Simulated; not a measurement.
How long does r²SCAN take for C4H7K?

C4H7K has 12 atoms, and is taken here as neutral and with spin multiplicity 1. A run at the r²SCAN-D4/def2-SVP level (115 basis functions) took 3.0 s, on 2 threads of an Arm Neoverse V2. Every run below took under ten seconds.

Neighbour distances: K–C 2.64 Å, C–C 1.50 to 1.51 Å, C–H 1.08 to 1.10 Å. Single points, computed with an electronic-structure code. Each run used 2 threads of an Arm Neoverse V2.

Method     Basis                     Energy (hartree)  Wall time  Notes
r²SCAN-D4  def2-SVP (115 functions)  −756.16073        3.0 s      no search from other starts
HF         STO-3G (40 functions)     −746.69675        0.18 s

No ratio is drawn from the two times, since the runs differ in settings.

The r²SCAN-D4/def2-SVP run was launched with:
    dft run input.yaml --threads 2 --pin off --max-ram 4350MiB --events-out events.jsonl --progress --plain --runs-dir runs

Each time is the wall time of a single run on a host shared with other jobs, which makes it rough. The times of the program are those of a development build of December 2026. Unless noted, its times include a search for a lower state from other starts. Results belong to these settings; their convergence is not shown here.
